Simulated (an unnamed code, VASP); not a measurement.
# What PBE and HSE06 cost for Mg3CdSe2O2

The system is a crystal of composition Mg3CdSe2O2. A run at the HSE06 level (8 atoms, 6×6×2 k mesh) took 29 min in VASP, with 4 MPI ranks on an Intel Xeon Platinum 8488C (Sapphire Rapids).

Cell: 8 atoms, space group P-4m2, edges of 3.889, 3.889 and 9.810 Å, angles of 90°, 18.54 Å³ per atom. Single points with forces and stress, computed with VASP 6.6.1. Settings: plane waves to 520 eV with PAW (Cd, Mg, O, Se); a 6×6×2 k mesh; no spin polarisation. Hardware for each run: 4 MPI ranks on an Intel Xeon Platinum 8488C (Sapphire Rapids).
- PBE: 49 s; gap 1.09 eV, pressure 0.0 GPa, largest force 0.001 eV/Å
- HSE06 (PRECFOCK = Fast): 29 min; gap 2.08 eV, pressure −2.2 GPa, largest force 0.040 eV/Å

No cost ratio is given, since the runs differ in settings. The gap is 0.99 eV wider with HSE06 than with PBE. The time of HSE06 includes a first step with PBE, which took 45 s.

Another cell: 8 atoms, space group P3m1, edges of 3.664, 3.664 and 12.289 Å, angles of 90°, 90° and 120°, 17.86 Å³ per atom. Single point with forces and stress, computed with the unnamed code. Settings: plane waves to 500 eV with PAW; a 12×12×4 k mesh; no spin polarisation; r²SCAN. Result: gap 0.28 eV, pressure −2.1 GPa, largest force 0.177 eV/Å.

Each step of the HSE06 run was launched with `mpirun -np 4 vasp_std > vasp.out`.

Each time is the wall time of a single run on a shared host, where other jobs can slow it. Gaps are read on the k mesh, which can miss the band edges. Results belong to these settings; their convergence is not shown here.
